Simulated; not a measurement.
# Ge4H10O at 11 levels of theory: results, times and hardware

Ge4H10O has 15 atoms, and is taken here as neutral and with spin multiplicity 1. A run at the CCSD(T)/def2-TZVPP level (363 basis functions) took 32 s, on one NVIDIA H100 GPU and 4 threads of an AMD EPYC 7R13 (Zen 3).

Neighbour distances: Ge–Ge 2.43 to 2.44 Å, Ge–O 1.80 Å, Ge–H 1.54 Å, O–H 0.96 Å. The geometry need not be a minimum. Single points, computed with an electronic-structure code. Each one ran with one NVIDIA H100 GPU and 4 threads of an AMD EPYC 7R13 (Zen 3).

| Method | Basis | Energy (hartree) | Correlation energy (hartree) | HOMO–LUMO gap (eV) | Wall time | Notes |
| --- | --- | --- | --- | --- | --- | --- |
| BLYP-D4 | def2-TZVPP (363 functions) | −8389.53762 | – | – | 5.5 s |  |
| PBE-D4 | def2-TZVPP (363 functions) | −8387.97871 | – | – | 4.0 s |  |
| B97M-V | def2-TZVPP (363 functions) | −8387.75628 | – | – | 8.0 s |  |
| r²SCAN-D4 | def2-TZVPP (363 functions) | −8389.25664 | – | – | 5.5 s |  |
| B3LYP-D4 | def2-TZVPP (363 functions) | −8389.54450 | – | – | 7.0 s |  |
| PBE0-D4 | def2-TZVPP (363 functions) | −8388.20450 | – | 6.61 | 8.5 s |  |
| ωB97M-V | def2-TZVPP (363 functions) | −8388.80505 | – | – | 7.5 s |  |
| B2PLYP | def2-TZVPP (363 functions) | −8387.79048 | – | – | 6.5 s | 37 frozen orbitals |
| MP2 | def2-QZVPP (713 functions) | −8384.76595 | −2.37033 | – | 14 s | 37 frozen orbitals |
| RPA@PBE | def2-TZVPP (363 functions) | −8384.16891 | −2.07251 | – | 8.0 s | 37 frozen orbitals |
| CCSD(T) | def2-TZVPP (363 functions) | −8383.60619 | −1.38240 | – | 32 s | 37 frozen orbitals |

No ratio to PBE-D4/def2-TZVPP is drawn for the higher levels, because of different settings or a GPU on a shared host.

The CCSD(T)/def2-TZVPP run was launched with `dft run in.yaml --threads 4 --pin off --events-out ev --progress --plain --max-ram 66560MiB --backend cuda --devices 0, --max-vram 37GiB`.

Each time is the wall time of a single run on a shared host, where other jobs can slow it. Other jobs may have used the GPU too. The times of the program are those of a development build of December 2026. Unless noted, its times include a search for a lower state from other starts. The results hold for the settings shown, and need not be converged.
